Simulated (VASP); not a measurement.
Mo4N2: results and run times by method

The system is a slab of composition Mo4N2. A run at the r²SCAN-D3(BJ) level (6 atoms, 12×12×1 k mesh) took 19 min in VASP, with 1 MPI rank on an Intel Xeon.

Cell: 6 atoms, edges of 2.772, 2.772 and 23.142 Å, angles of 90°, 90° and 120°. Single points with forces and stress, run with VASP 6.6.1. Settings: a 12×12×1 k mesh; no spin polarisation. Each run used 1 MPI rank on an Intel Xeon.

Method         Basis                   Gap (eV)  Largest force (eV/Å)  Wall time  Notes
PBE-D3(BJ)     PAW (Mo_sv, N), 520 eV  none      0.914                 6.2 min    also fields on a grid
r²SCAN-D3(BJ)  PAW (Mo_sv, N), 580 eV  none      0.943                 19 min

No cost ratio is given, since the runs differ in settings. The forces show that the atoms are well away from equilibrium. The time of r²SCAN-D3(BJ) includes a first step with PBE, which took 8.0 min.

Each step of the r²SCAN-D3(BJ) run was launched with:
    mpirun -np 1 vasp_std > vasp.out

Each time is the wall time of a single run on a host shared with other jobs, which makes it rough. The results hold for the settings shown, and need not be converged.
